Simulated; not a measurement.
# InN2H9 at 3 levels of theory: results, times and hardware

InN2H9 has 12 atoms, and is taken here with a charge of −1 and with spin multiplicity 2. A run at the PBE0-D4/def2-TZVPD level (211 basis functions) took 15 s, on 4 threads of an Arm Neoverse V1, building on an earlier run.

Neighbour distances: In–N 2.54 to 2.55 Å, In–H 1.75 Å, N–H 1.02 Å. Single points, computed with an electronic-structure code. Settings: def2-TZVPD (211 functions); unrestricted; no search from other starts; core potential; started from an earlier run. Each run used 4 threads of an Arm Neoverse V1.

| Method | Energy (hartree) | Wall time |
| --- | --- | --- |
| PBE-D4 | −304.92807 | 5.5 s |
| r²SCAN-D4 | −305.07178 | 12 s |
| PBE0-D4 | −304.93355 | 15 s |

No ratio to PBE-D4 is drawn for r²SCAN-D4 or PBE0-D4, because of a start from an earlier run. The highest filled level lies above zero in at least one run, where the extra charge is then held only by the finite basis.

The PBE0-D4 run was launched with `dft run in.yaml --threads 4 --pin off --events-out ev --progress --plain --max-ram 3916MiB`.

Each time is the wall time of a single run on a shared host, where other jobs can slow it. The program was a development build of December 2026, and later builds may differ in speed. Results belong to these settings; their convergence is not shown here.
